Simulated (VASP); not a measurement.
GeP at 2 levels of theory: results, times and hardware

The system is a crystal of composition GeP. A run at the r²SCAN level (2 atoms, 8×8×8 k mesh) needed 1.8 min in VASP, with 1 MPI rank on an AMD EPYC 7R13 (Zen 3). Every run below took under five minutes.

Cell: 2 atoms, space group I4mm, edges of 3.751 Å, angles of 123.6°, 123.6° and 83.9°, 17.52 Å³ per atom. Single points with forces and stress, computed with VASP 6.6.1. Settings: an 8×8×8 k mesh; no spin polarisation. Each run used 1 MPI rank on an AMD EPYC 7R13 (Zen 3).

Method  Basis                  Gap (eV)  Pressure (GPa)  Largest force (eV/Å)  Wall time
PBEsol  PAW (Ge_d, P), 500 eV  none      −0.7            0.052                 36 s
r²SCAN  PAW (Ge_d, P), 550 eV  none      0.8             0.222                 1.8 min

No cost ratio is given, since the runs differ in settings. The time of r²SCAN includes a first step with PBE, which took 23 s. A busy host probably lengthened the runs of PBEsol and r²SCAN.

Each step of the r²SCAN run was launched with:
    mpirun -np 1 vasp_std > vasp.out

Each time is the wall time of a single run on a host shared with other jobs, which makes it rough. The results hold for the settings shown, and need not be converged.
